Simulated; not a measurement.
Timings for CH7AlFN: PBE, CCSD(T) and more

CH7AlFN has 11 atoms, and is taken here as neutral and with spin multiplicity 1. A run at the CCSD(T)/def2-TZVPP level (233 basis functions) finished in 56 s, on 4 threads of an Intel Xeon at 2.7 GHz. Every run below took under a minute.

Neighbour distances include: Al–F 1.66 Å, Al–N 1.89 Å, Al–C 1.94 Å, Al–H 1.79 to 1.81 Å. The geometry comes from a search for a transition state. Single points, computed with an electronic-structure code. Hardware for each run: 4 threads of an Intel Xeon at 2.7 GHz.

Method     Basis                       Energy (hartree)  Correlation energy (hartree)  HOMO–LUMO gap (eV)  Wall time  Notes
BLYP-D4    def2-TZVPP (233 functions)  −439.47098        –                             –                   1.4 s
PBE-D4     def2-TZVPP (233 functions)  −439.15311        –                             –                   1.5 s
B97M-V     def2-TZVPP (233 functions)  −439.40913        –                             –                   4.3 s
r²SCAN-D4  def2-TZVPP (233 functions)  −439.39052        –                             –                   2.4 s
HF         STO-3G (31 functions)       −432.25702        –                             –                   0.15 s
B3LYP-D4   def2-TZVPP (233 functions)  −439.55383        –                             –                   2.0 s
PBE0-D4    def2-TZVPP (233 functions)  −439.18659        –                             7.85                2.2 s
ωB97M-V    def2-TZVPP (233 functions)  −439.40849        –                             –                   4.6 s
PBE-QIDH   def2-TZVPP (233 functions)  −439.07140        –                             –                   3.7 s      8 frozen orbitals
MP2        def2-QZVPP (451 functions)  −438.74580        −0.83036                      –                   15 s       8 frozen orbitals
RPA@PBE    def2-TZVPP (233 functions)  −439.10141        −1.25079                      –                   3.7 s      8 frozen orbitals
CCSD(T)    def2-TZVPP (233 functions)  −438.72709        −0.82933                      –                   56 s       8 frozen orbitals

On like hardware and at like settings, PBE-QIDH/def2-TZVPP took about 2.5 times as long as PBE-D4/def2-TZVPP, RPA@PBE/def2-TZVPP about 2.5 times and CCSD(T)/def2-TZVPP about 38 times. No ratio to PBE-D4/def2-TZVPP is drawn for MP2/def2-QZVPP, since the runs differ in settings.

The CCSD(T)/def2-TZVPP run was launched with:
    dft run in.yaml --threads 4 --pin off --events-out ev --progress --plain --max-ram 9574MiB

Times are wall-clock times, each measured once on a shared host, where other jobs can slow it. The program was a development build of December 2026, and later builds may differ in speed. Unless noted, its times include a search for a lower state from other starts. Results belong to these settings; their convergence is not shown here.
